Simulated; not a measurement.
How long does HSE06 take for MnSi47C48?

The system is a supercell of composition MnSi47C48 with a charge of +1 per cell. A run at the HSE06 level (96 atoms, 1×1×1 shifted k mesh) finished in 19 s, on one NVIDIA GB200 GPU and 8 threads of an Arm Neoverse V2.

Cell: 96 atoms, edges of 9.234, 10.663 and 10.076 Å, angles of 90°, 10.33 Å³ per atom. Single point with forces, populations and analysis of states, computed with an electronic-structure code. Settings: plane waves to 420 eV with PAW; a 1×1×1 shifted k mesh; no spin polarisation; symmetry off. HSE06 took 19 s on one NVIDIA GB200 GPU and 8 threads of an Arm Neoverse V2. Result: largest force 0.203 eV/Å.

At one k point in this cell, the results of HSE06 may be off.

Starting cell: 96 atoms, edges of 9.234, 10.663 and 10.076 Å, angles of 90°, 10.33 Å³ per atom. Its atoms' positions may differ from those above. Relaxation of the atoms, computed with an electronic-structure code. Further output: populations. Settings: plane waves to 420 eV with PAW; a 1×1×1 shifted k mesh; no spin polarisation; symmetry off. PBEsol took 5.5 s on one NVIDIA GB200 GPU and 8 threads of an Arm Neoverse V2. Result: no gap.

The HSE06 run was launched with:
    dft run in.yaml --threads 8 --pin off --max-ram 118750MiB --runs-dir r --events-out ev --progress --plain --backend cuda --devices 0, --max-vram 170GiB

Each time is the wall time of a single run on a host shared with other jobs, which makes it rough. Other jobs may have used the GPU too. The times of the program are those of a development build of December 2026. The 1×1×1 mesh is coarse, and a denser one would cost more. The results hold for the settings shown, and need not be converged.
